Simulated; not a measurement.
# What PBE and CCSD(T) cost for Si2H5S

Si2H5S (SMILES [SiH3][SiH-]S) has 8 atoms, and is taken here with a charge of −1 and with spin multiplicity 1. A run at the CCSD(T)/def2-TZVPPD level (232 basis functions) needed 67 s, on 2 threads of an Arm Neoverse V2.

Neighbour distances: Si–S 2.27 Å, Si–Si 2.37 Å, S–H 1.34 Å, Si–H 1.51 to 1.53 Å. Single points, run with an electronic-structure code. Settings: def2-TZVPPD (232 functions). Each run used 2 threads of an Arm Neoverse V2.

| Method | Energy (hartree) | Correlation energy (hartree) | HOMO–LUMO gap (eV) | Wall time | Notes |
| --- | --- | --- | --- | --- | --- |
| PBE-D4 | −979.79545 | – | – | 2.6 s |  |
| r²SCAN-D4 | −980.18177 | – | – | 6.0 s |  |
| B3LYP-D4 | −980.34393 | – | – | 4.1 s |  |
| PBE0-D4 | −979.88457 | – | 4.29 | 4.0 s |  |
| ωB97M-V | −980.18357 | – | – | 12 s |  |
| CCSD(T) | −978.89214 | −0.53129 | – | 67 s | 15 frozen orbitals |

With matching settings and hardware, r²SCAN-D4 took about 2.3 times as long as PBE-D4, ωB97M-V about 4.7 times and CCSD(T) about 26 times.

The CCSD(T) run was launched with `dft run in.yaml --threads 2 --pin off --events-out ev --progress --plain --max-ram 4352MiB`.

Times are wall-clock times, each measured once on a host shared with other jobs, which makes it rough. The program was a development build of December 2026, and later builds may differ in speed. Unless noted, its times include a search for a lower state from other starts. Results belong to these settings; their convergence is not shown here.
